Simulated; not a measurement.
# The cost of calculations on LiPt3

LiPt3 has 4 atoms, and is taken here with a charge of +1 and with spin multiplicity 3, which need not be its ground state. A run at the PBE0-D4/def2-TZVP level (134 basis functions) needed 16 s, on 4 threads of an Arm Neoverse V1. Every run below took under a minute.

Neighbour distances: Pt–Pt 2.54 Å, Li–Pt 2.49 Å. Single points, computed with an electronic-structure code. Settings: def2-TZVP (134 functions); unrestricted; no search from other starts; core potential. Hardware for each run: 4 threads of an Arm Neoverse V1.
- PBE-D4 (started from an earlier run): 6.0 s; energy −365.49645 hartree
- r²SCAN-D4 (started from an earlier run): 36 s; energy −365.51703 hartree
- PBE0-D4: 16 s; energy −365.30935 hartree

No ratio to PBE-D4 is drawn for r²SCAN-D4 or PBE0-D4, because of different settings or a start from an earlier run.

The PBE0-D4 run was launched with `dft run in.yaml --threads 4 --pin off --events-out ev --progress --plain --max-ram 3916MiB`.

Each time is the wall time of a single run on a shared host, where other jobs can slow it. The program was a development build of December 2026, and later builds may differ in speed. The results hold for the settings shown, and need not be converged.
